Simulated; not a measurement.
# What HF and r²SCAN cost for C2H2NNa

C2H2NNa has 6 atoms, and is taken here as neutral and with spin multiplicity 1. A run at the r²SCAN-D4/def2-SVP level (67 basis functions) took 1.8 s, on 1 thread of an Arm Neoverse V1. Every run below took under ten seconds.

Neighbour distances include: Na–N 2.06 Å, Na–C 2.16 Å, C–N 1.28 to 1.46 Å, C–C 1.48 Å. Single points, run with an electronic-structure code. Each run used 1 thread of an Arm Neoverse V1.

| Method | Basis | Energy (hartree) | Wall time | Notes |
| --- | --- | --- | --- | --- |
| r²SCAN-D4 | def2-SVP (67 functions) | −294.10785 | 1.8 s | no search from other starts |
| HF | STO-3G (26 functions) | −289.46287 | 0.16 s |  |

No ratio is drawn from the two times, since the runs differ in settings.

The r²SCAN-D4/def2-SVP run was launched with `dft run input.yaml --threads 1 --pin off --max-ram 2610MiB --events-out events.jsonl --progress --plain --runs-dir runs`.

Each time is the wall time of a single run on a host shared with other jobs, which makes it rough. The times of the program are those of a development build of December 2026. Unless noted, its times include a search for a lower state from other starts. The results hold for the settings shown, and need not be converged.
